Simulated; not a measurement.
# C7H8Cl2Pt: results and run times by method

C7H8Cl2Pt has 18 atoms, and is taken here as neutral and with spin multiplicity 1. A run at the MP2/def2-SVP level (206 basis functions) took 6.5 s, on 4 threads of an Intel Xeon 6975P-C (Granite Rapids).

Neighbour distances: Pt–Cl 2.32 Å, Pt–C 2.16 Å, C–C 1.42 to 1.55 Å, C–H 1.10 to 1.11 Å. Single points, run with an electronic-structure code. Settings: core potential. Each run used 4 threads of an Intel Xeon 6975P-C (Granite Rapids).

| Method | Basis | Energy (hartree) | Correlation energy (hartree) | HOMO–LUMO gap (eV) | Dipole (D) | Wall time | Notes |
| --- | --- | --- | --- | --- | --- | --- | --- |
| PBE-D4 | def2-TZVP (379 functions) | −1310.84115 | – | 2.98 | 8.28 | 7.5 s | no search from other starts; started from an earlier run; also forces |
| r²SCAN-D4 | def2-TZVP (379 functions) | −1311.34432 | – | 3.31 | – | 11 s | no search from other starts; started from an earlier run |
| PBE0-D4 | def2-TZVP (379 functions) | −1310.88158 | – | 5.02 | 9.08 | 20 s | no search from other starts; started from an earlier run; also forces |
| ωB97M-V | def2-SVP (206 functions) | −1310.61425 | – | – | 9.00 | 1.9 min | unrestricted; also forces |
| ωB97X-V | def2-TZVP (379 functions) | −1311.24804 | – | 9.34 | – | 21 s | no search from other starts; started from an earlier run |
| B2PLYP | def2-TZVP (379 functions) | −1310.79006 | – | – | – | 20 s | 17 frozen orbitals; no search from other starts; started from an earlier run |
| MP2 | def2-SVP (206 functions) | −1308.30413 | −1.64951 | – | – | 6.5 s | 17 frozen orbitals; no search from other starts; density fitting; also forces |

No ratio to PBE-D4/def2-TZVP is drawn for the higher levels, because of different settings or a start from an earlier run.

The MP2/def2-SVP run was launched with `dft run in.yaml --threads 4 --pin off --events-out ev --progress --plain --max-ram 9574MiB`.

Each time is the wall time of a single run on a shared host, where other jobs can slow it. The program was a development build of December 2026, and later builds may differ in speed. Unless noted, its times include a search for a lower state from other starts. The results hold for the settings shown, and need not be converged.
